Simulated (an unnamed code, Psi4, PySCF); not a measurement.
# C4H2: results and run times by method

C4H2 (SMILES C#CC#C) has 6 atoms, and is taken here as neutral and with spin multiplicity 1. A run at the CCSD(T)/def2-QZVPP level (288 basis functions) finished in 1.9 min in the unnamed code, on 4 threads of an Arm Neoverse V1.

Neighbour distances: C–C 1.20 to 1.36 Å, C–H 1.06 Å. Single points, computed with the unnamed code.

| Method | Basis | Energy (hartree) | Correlation energy (hartree) | HOMO–LUMO gap (eV) | Wall time | Hardware | Notes |
| --- | --- | --- | --- | --- | --- | --- | --- |
| LDA | def2-TZVPP (152 functions) | −152.11152 | – | 4.76 | 0.40 s | 4 threads, Arm Neoverse V1 |  |
| BLYP-D4 | def2-TZVPP (152 functions) | −153.50622 | – | 4.77 | 0.75 s | 4 threads, Arm Neoverse V1 |  |
| B97M-V | def2-TZVPP (152 functions) | −153.54848 | – | 5.27 | 2.7 s | 4 threads, Arm Neoverse V1 |  |
| r²SCAN-D4 | def2-TZVPP (152 functions) | −153.44665 | – | 5.19 | 1.6 s | 4 threads, Arm Neoverse V1 | also forces |
| HF | aug-cc-pVDZ (110 functions) | −152.51271 | – | 11.05 | 5.4 s | 1 thread, Intel Xeon Platinum 8175M (Skylake) |  |
| BHLYP-D4 | def2-TZVPP (152 functions) | −153.44855 | – | 8.84 | 0.95 s | 4 threads, Arm Neoverse V1 |  |
| HSE06-D4 | def2-TZVPP (152 functions) | −153.33902 | – | 6.06 | 0.95 s | 4 threads, Arm Neoverse V1 |  |
| PBE0-D4 | def2-TZVPP (152 functions) | −153.34766 | – | 6.84 | 0.85 s | 4 threads, Arm Neoverse V1 |  |
| B2PLYP | def2-TZVPP (152 functions) | −153.41298 | – | – | 1.4 s | 4 threads, Arm Neoverse V1 | 4 frozen orbitals |
| MP2 | d-aug-cc-pVDZ (154 functions) | −153.02482 | −0.51155 | – | 7.2 s | 1 thread, Arm Neoverse V1 | 4 frozen orbitals |
| RPA@PBE | def2-TZVPP (152 functions) | −153.45859 | −0.93771 | – | 1.4 s | 4 threads, Arm Neoverse V1 | 4 frozen orbitals |
| CCSD(T) | def2-TZVPP (152 functions) | −153.19849 | −0.64220 | – | 9.0 s | 4 threads, Arm Neoverse V1 | 4 frozen orbitals |
| CCSD(T) | def2-QZVPP (288 functions) | −153.23815 | −0.67584 | – | 1.9 min | 4 threads, Arm Neoverse V1 | 4 frozen orbitals |

With matching settings and hardware, B2PLYP/def2-TZVPP took about 0.55 times as long as B97M-V/def2-TZVPP, RPA@PBE/def2-TZVPP about 0.55 times and CCSD(T)/def2-TZVPP about 3.4 times. A ratio under one can come from fewer iterations or a quieter host. No ratio to B97M-V/def2-TZVPP is drawn for the other higher levels, because of different hardware or settings or a very short run.

The geometry is the same as above. Single points, run with PySCF 2.14.0.

| Method | Basis | Energy (hartree) | Correlation energy (hartree) | HOMO–LUMO gap (eV) | Notes |
| --- | --- | --- | --- | --- | --- |
| PBE | aug-cc-pVDZ (110 functions) | −153.29666 | – | 4.77 |  |
| r²SCAN | aug-cc-pVDZ (110 functions) | −153.39968 | – | 5.18 |  |
| PBE0 | aug-cc-pVDZ (110 functions) | −153.30177 | – | 6.78 |  |
| B2PLYP | aug-cc-pVDZ (110 functions) | −153.33989 | – | – | 4 frozen orbitals |
| G₀W₀@PBE | ANO-RCC-VTZP (148 functions) | – | – | 10.90 | sfX2C |
| CCSD(T) | aug-cc-pVDZ (110 functions) | −153.06631 | −0.55360 | – | 4 frozen orbitals |

The GW gap is that between quasiparticle levels.

The geometry is the same as above. Single points, run with Psi4 1.11. Settings: aug-cc-pVDZ (110 functions).

| Method | Energy (hartree) | Correlation energy (hartree) | HOMO–LUMO gap (eV) | Notes |
| --- | --- | --- | --- | --- |
| PBE | −153.29666 | – | 4.77 |  |
| r²SCAN | −153.39969 | – | 5.18 |  |
| HF | −152.51271 | – | 11.05 | also forces |
| HSE06 | −153.31624 | – | 6.02 | also forces |
| B2PLYP | −153.33992 | – | – | 4 frozen orbitals; density fitting for correlation |
| MP2 | −153.02303 | −0.51031 | – | 4 frozen orbitals |
| MP3 | −153.03352 | −0.52081 | – | 4 frozen orbitals |
| CCSD | −153.03936 | −0.52664 | – | 4 frozen orbitals |

MP2 gives 97 % of the correlation energy of CCSD.

Neighbour distances at the start: C–C 1.23 to 1.37 Å, C–H 1.08 Å. Geometry optimisations, computed with the unnamed code.

| Method | Basis | Energy (hartree) | Wall time | Hardware | Notes |
| --- | --- | --- | --- | --- | --- |
| PBE-D4 | def2-SVP (66 functions) | −153.17594 | 1.5 s | 2 threads, Intel Xeon Platinum 8488C (Sapphire Rapids) |  |
| r²SCAN-D4 | def2-TZVPP (152 functions) | −153.44678 | 6.7 s | 4 threads, AMD EPYC 7R13 (Zen 3) |  |
| B3LYP-D4 | def2-TZVPP (152 functions) | −153.55459 | 6.6 s | 4 threads, AMD EPYC 7R13 (Zen 3) |  |
| B2PLYP | def2-TZVPP (152 functions) | −153.41313 | 48 s | 4 threads, Intel Xeon at 2.5 GHz (Skylake/Cascade Lake) | 4 frozen orbitals |

No ratio to PBE-D4/def2-SVP is drawn for r²SCAN-D4/def2-TZVPP, B3LYP-D4/def2-TZVPP or B2PLYP/def2-TZVPP, since the runs differ in hardware and settings.

The CCSD(T)/def2-QZVPP run was launched with `dft run in.yaml --threads 4 --pin off --events-out ev --progress --plain --max-ram 10444MiB`.

Times are wall-clock times, each measured once on a host shared with other jobs, which makes it rough. The unnamed code was a development build of December 2026, and later builds may differ in speed. Unless noted, its times include a search for a lower state from other starts. Results belong to these settings; their convergence is not shown here.
